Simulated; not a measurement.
# AlSiHOF at 2 levels of theory: results, times and hardware

AlSiHOF (SMILES O=[SiH][Al][F]) has 5 atoms, and is taken here as neutral and with spin multiplicity 2. A run at the r²SCAN-D4/def2-SVP level (69 basis functions) finished in 12 s, on 1 thread of an AMD EPYC (Zen 3). Every run below took under a minute.

Neighbour distances: Al–Si 2.46 Å, Al–F 1.66 Å, Si–O 1.51 Å, Si–H 1.50 Å. Single points, run with an electronic-structure code. Settings: unrestricted. Each run used 1 thread of an AMD EPYC (Zen 3).

| Method | Basis | Energy (hartree) | Wall time | Notes |
| --- | --- | --- | --- | --- |
| r²SCAN-D4 | def2-SVP (69 functions) | −707.16642 | 12 s | no search from other starts |
| HF | STO-3G (29 functions) | −696.99611 | 6.0 s |  |

No cost ratio is given, since the runs differ in settings. ⟨S²⟩ of the unrestricted determinant reaches 1.37, against 0.75 for a pure spin state. A busy host probably lengthened the run of HF/STO-3G.

The r²SCAN-D4/def2-SVP run was launched with `dft run input.yaml --threads 1 --pin off --max-ram 2610MiB --events-out events.jsonl --progress --plain --runs-dir runs`.

Each time is the wall time of a single run on a shared host, where other jobs can slow it. The program was a development build of December 2026, and later builds may differ in speed. Unless noted, its times include a search for a lower state from other starts. The results hold for the settings shown, and need not be converged.
